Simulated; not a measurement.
# Timings for C18H12: PBE, B3LYP and more

C18H12 has 30 atoms, and is taken here with a charge of +1 and with spin multiplicity 2. A run at the B3LYP/def2-TZVP level (630 basis functions) took 2.1 min, on 4 threads of an Arm Neoverse V1. Every run below took under five minutes.

Neighbour distances: C–C 1.38 to 1.45 Å, C–H 1.09 Å. Single points, computed with an electronic-structure code. Settings: def2-TZVP (630 functions); unrestricted. Each one ran with 4 threads of an Arm Neoverse V1.
- LDA: 44 s; energy −686.81535 hartree
- PBE: 84 s; energy −692.27331 hartree
- r²SCAN: 2.9 min; energy −692.77075 hartree
- B3LYP: 2.1 min; energy −693.16778 hartree
- PBE0: 2.5 min; energy −692.33010 hartree

No ratio to PBE is drawn for r²SCAN, B3LYP or PBE0, because of searches for a lower state.

The B3LYP run was launched with `dft run input.yaml --threads 4 --pin off --max-ram 10240MiB --backend cpu --events-out ev --progress --plain --runs-dir out`.

Times are wall-clock times, each measured once on a host shared with other jobs, which makes it rough. The program was a development build of December 2026, and later builds may differ in speed. Unless noted, its times include a search for a lower state from other starts. The results hold for the settings shown, and need not be converged.
